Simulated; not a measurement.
What LDA and r²SCAN cost for Hf4Si14

The system is an interface cell of composition Hf4Si14. A relaxation of the atoms and part of the cell at the r²SCAN level (18 atoms, 9×9×2 k mesh) took 17 min, on 8 threads of an AMD EPYC (Zen 3).

Starting cell: 18 atoms, edges of 3.849, 3.849 and 23.959 Å, angles of 90°. Relaxation of the atoms and part of the cell, run with an electronic-structure code. Further output: populations. Settings: plane waves to 500 eV with PAW; a 9×9×2 k mesh; no spin polarisation. r²SCAN took 17 min on 8 threads of an AMD EPYC (Zen 3). Result: no gap.

Another structure of this composition, at the start: 18 atoms, edges of 3.820, 3.820 and 23.585 Å, angles of 90°. Relaxation of the atoms and part of the cell, computed with an electronic-structure code. Further output: populations. Settings: plane waves to 420 eV with PAW; a 9×9×2 k mesh; no spin polarisation. LDA took 12 min on 4 threads of an AMD EPYC 9R45 (Zen 5). Result: no gap.

The r²SCAN run was launched with:
    dft run input.yaml --threads 8 --pin off --max-ram 20480MiB --backend cpu --events-out ev --progress --plain --runs-dir out

Each time is the wall time of a single run on a shared host, where other jobs can slow it. The times of the program are those of a development build of December 2026. The results hold for the settings shown, and need not be converged.
